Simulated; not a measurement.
IrPd3O6: results and run times by method

The system is a crystal of composition IrPd3O6. A relaxation of cell and atoms at the r²SCAN level (10 atoms, 4×4×6 k mesh) took 3.2 min, on 2 threads of an Intel Xeon 6975P-C (Granite Rapids).

Starting cell: 10 atoms, space group Cmmm, edges of 6.195, 6.195 and 3.239 Å, angles of 90°, 90° and 109.1°, 11.75 Å³ per atom. Relaxation of cell and atoms, computed with an electronic-structure code. Further output: populations. Settings: plane waves to 500 eV with PAW; a 4×4×6 k mesh; spin-polarised. r²SCAN took 3.2 min on 2 threads of an Intel Xeon 6975P-C (Granite Rapids). Result: relaxed volume 11.38 Å³/atom, no gap.

Starting cell: 10 atoms, space group Cmmm, edges of 6.255, 6.255 and 3.182 Å, angles of 90°, 90° and 109.5°, 11.73 Å³ per atom. Relaxation of cell and atoms, computed with an electronic-structure code. Settings: plane waves to 420 eV with PAW; a 6×6×12 k mesh; no spin polarisation. PBE took 2.0 min on 2 threads of an AMD EPYC 7R43 (Zen 3). Result: relaxed volume 11.74 Å³/atom, no gap.

The r²SCAN run was launched with:
    dft run input.yaml --threads 2 --pin off --max-ram 5120MiB --backend cpu --events-out ev --progress --plain --runs-dir out

Times are wall-clock times, each measured once on a host shared with other jobs, which makes it rough. The times of the program are those of a development build of December 2026. With spin, its times can include a search for a lower state. Some runs may not have reached the lowest state. The results hold for the settings shown, and need not be converged.
